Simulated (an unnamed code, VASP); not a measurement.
# Timings for Cd2TeO: PBE, HSE06 and more

The system is a crystal of composition Cd2TeO.

Cell: 4 atoms, space group P3m1, edges of 4.036, 4.036 and 6.931 Å, angles of 90°, 90° and 120°, 24.45 Å³ per atom. Single points with forces and stress, computed with the unnamed code. Settings: no spin polarisation.

| Method | Basis | k mesh | Gap (eV) | Pressure (GPa) | Largest force (eV/Å) | Notes |
| --- | --- | --- | --- | --- | --- | --- |
| PBE | PAW, 420 eV | 12×12×4 | none | 1.9 | 0.104 | also bands on a path |
| r²SCAN | PAW, 500 eV | 6×6×4 | none | 0.0 | 0.004 |  |
| HSE06 | PAW, 420 eV | 6×6×2 | none | 0.0 | 0.109 |  |

No ratio to PBE is drawn for r²SCAN or HSE06, since the runs differ in hardware and settings.

The cell is the same as above. Single points with forces and stress, run with VASP 6.6.1. Settings: no spin polarisation.

| Method | Basis | k mesh | Gap (eV) | Pressure (GPa) | Largest force (eV/Å) | Wall time | Hardware | Notes |
| --- | --- | --- | --- | --- | --- | --- | --- | --- |
| PBE | PAW (Cd, O, Te), 600 eV | 6×6×4 | none | 2.2 | 0.194 | 42 s | 1 MPI rank, AMD EPYC (Zen 5) |  |
| r²SCAN | PAW (Cd, O, Te), 520 eV | 12×12×4 | none | 0.5 | 0.108 | 8.0 min | 1 MPI rank, Intel Xeon Platinum 8488C (Sapphire Rapids) |  |
| HSE06 | PAW (Cd, O, Te), 520 eV | 6×6×2 | none | 0.3 | 0.102 | 68 min | 1 MPI rank, AMD EPYC (Zen 5) | also fields on a grid |

No ratio to PBE is drawn for r²SCAN or HSE06, since the runs differ in hardware or settings. The times of r²SCAN and HSE06 include a first step with PBE, which took 96 s and 23 s.

Starting cell: 4 atoms, space group P3m1, edges of 4.075, 4.075 and 7.037 Å, angles of 90°, 90° and 120°, 25.29 Å³ per atom. Relaxation of cell and atoms, computed with VASP 6.6.1. Settings: plane waves to 660 eV with PAW (Cd, O, Te); a 6×6×4 k mesh; no spin polarisation. r²SCAN took 30 min with 1 MPI rank on an Intel Xeon. Result: relaxed volume 24.57 Å³/atom, no gap.

The time of r²SCAN includes a first relaxation with PBE, which took 5.7 min.

The HSE06 (unnamed code) run was launched with `dft run input.yaml --threads 4 --pin off --max-ram 3686MiB --backend cpu --events-out ev --progress --plain --runs-dir out`.

Times are wall-clock times, each measured once on a shared host, where other jobs can slow it. The unnamed code was a development build of December 2026. The 6×6×2 mesh is coarse, and a denser one would cost more. Results belong to these settings; their convergence is not shown here.
